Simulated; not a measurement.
# Timings for Si3O3: PBE, CCSD(T) and more

Si3O3 has 6 atoms, and is taken here with a charge of −1 and with spin multiplicity 2. A run at the CCSD(T)/def2-SVPD level (141 basis functions) needed 33 s, on 4 threads of an Intel Xeon at 2.8 GHz, building on an earlier run. Every run below took under a minute.

Neighbour distances: Si–Si 2.36 to 2.43 Å, Si–O 1.56 to 1.76 Å. Single points, computed with an electronic-structure code. Settings: unrestricted; no search from other starts; started from an earlier run. Each one ran with 4 threads of an Intel Xeon at 2.8 GHz.

| Method | Basis | Energy (hartree) | Correlation energy (hartree) | Wall time | Notes |
| --- | --- | --- | --- | --- | --- |
| PBE-D4 | def2-TZVPD (249 functions) | −1093.80337 | – | 4.2 s | also forces |
| r²SCAN-D4 | def2-TZVPD (249 functions) | −1094.26637 | – | 7.0 s |  |
| B3LYP-D4 | def2-TZVPD (249 functions) | −1094.51232 | – | 7.0 s |  |
| PBE0-D4 | def2-TZVPD (249 functions) | −1093.84647 | – | 8.5 s |  |
| ωB97M-V | def2-TZVPD (249 functions) | −1094.33948 | – | 17 s |  |
| CCSD(T) | def2-SVPD (141 functions) | −1091.95846 | −0.91668 | 33 s | 18 frozen orbitals |

No ratio to PBE-D4/def2-TZVPD is drawn for the higher levels, since the runs differ in settings.

The CCSD(T)/def2-SVPD run was launched with `dft run in.yaml --threads 4 --pin off --events-out ev --progress --plain --max-ram 4787MiB`.

Times are wall-clock times, each measured once on a shared host, where other jobs can slow it. The times of the program are those of a development build of December 2026. The results hold for the settings shown, and need not be converged.
